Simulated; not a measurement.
H2TeCl2 at 10 levels of theory: results, times and hardware

H2TeCl2 (SMILES ClCl.[TeH2]) has 5 atoms, and is taken here as neutral and with spin multiplicity 1. A run at the CCSD(T)/def2-TZVPPD level (195 basis functions) needed 17 s, on 4 threads of an Intel Xeon 6975P-C (Granite Rapids). Every run below took under a minute.

Neighbour distances: Cl–Cl 2.06 Å, Te–H 1.66 Å. No bond of normal length joins Cl2 and H2Te, which come within 3.01 Å. Single points, run with an electronic-structure code. Settings: core potential. Each one ran with 4 threads of an Intel Xeon 6975P-C (Granite Rapids).

Method     Basis                        Energy (hartree)  Correlation energy (hartree)  HOMO–LUMO gap (eV)  Wall time  Notes
PBE-D4     def2-TZVPPD (195 functions)  −1189.24042       –                             –                   0.80 s
revPBE-D4  def2-TZVPPD (195 functions)  −1189.50922       –                             –                   0.85 s
B97M-V     def2-TZVPPD (195 functions)  −1189.36218       –                             –                   2.5 s
r²SCAN-D4  def2-TZVPPD (195 functions)  −1189.65647       –                             –                   1.4 s
HSE06-D4   def2-TZVPPD (195 functions)  −1189.30469       –                             –                   1.2 s
PBE0-D4    def2-TZVPPD (195 functions)  −1189.32162       –                             4.65                1.2 s
ωB97M-V    def2-TZVPPD (195 functions)  −1189.52423       –                             –                   3.2 s
B2PLYP     def2-TZVPPD (195 functions)  −1189.17184       –                             –                   2.2 s      14 frozen orbitals
MP2        def2-QZVPPD (315 functions)  −1188.22961       −1.07532                      –                   4.6 s      14 frozen orbitals
CCSD(T)    def2-TZVPPD (195 functions)  −1188.05375       −0.92633                      –                   17 s       14 frozen orbitals

At the same numerical settings on the same kind of machine, ωB97M-V/def2-TZVPPD took about 1.3 times as long as B97M-V/def2-TZVPPD, B2PLYP/def2-TZVPPD about 0.88 times and CCSD(T)/def2-TZVPPD about 6.9 times. A ratio under one can come from fewer iterations or a quieter host. No ratio to B97M-V/def2-TZVPPD is drawn for MP2/def2-QZVPPD, since the runs differ in settings.

The CCSD(T)/def2-TZVPPD run was launched with:
    dft run in.yaml --threads 4 --pin off --events-out ev --progress --plain --max-ram 9574MiB

Times are wall-clock times, each measured once on a host shared with other jobs, which makes it rough. The program was a development build of December 2026, and later builds may differ in speed. Unless noted, its times include a search for a lower state from other starts. Results belong to these settings; their convergence is not shown here.
